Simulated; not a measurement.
# The cost of calculations on C2H2B

C2H2B (SMILES B=C=[CH+]) has 5 atoms, and is taken here with a charge of +1 and with spin multiplicity 1. A run at the CCSD(T)/def2-TZVPP level (121 basis functions) finished in 3.6 s, on 2 threads of an Intel Xeon Platinum 8175M (Skylake). Every run below took under ten seconds.

Neighbour distances: C–C 1.22 Å, B–C 1.41 Å, C–H 1.08 Å, B–H 1.17 Å. Single points, run with an electronic-structure code. Settings: def2-TZVPP (121 functions). Each one ran with 2 threads of an Intel Xeon Platinum 8175M (Skylake).

| Method | Energy (hartree) | Correlation energy (hartree) | HOMO–LUMO gap (eV) | Wall time | Notes |
| --- | --- | --- | --- | --- | --- |
| PBE-D4 | −101.72959 | – | – | 0.85 s |  |
| r²SCAN-D4 | −101.80685 | – | – | 1.4 s |  |
| B3LYP-D4 | −101.88833 | – | – | 1.1 s |  |
| PBE0-D4 | −101.73627 | – | 6.47 | 0.95 s |  |
| ωB97M-V | −101.83231 | – | – | 2.4 s |  |
| CCSD(T) | −101.63427 | −0.39826 | – | 3.6 s | 3 frozen orbitals |

With matching settings and hardware, ωB97M-V took about 1.7 times as long as r²SCAN-D4, and CCSD(T) about 2.6 times. No ratio to r²SCAN-D4 is drawn for PBE0-D4, because of a very short run.

The CCSD(T) run was launched with `dft run in.yaml --threads 2 --pin off --events-out ev --progress --plain --max-ram 4352MiB`.

Times are wall-clock times, each measured once on a shared host, where other jobs can slow it. The program was a development build of December 2026, and later builds may differ in speed. Unless noted, its times include a search for a lower state from other starts. Results belong to these settings; their convergence is not shown here.
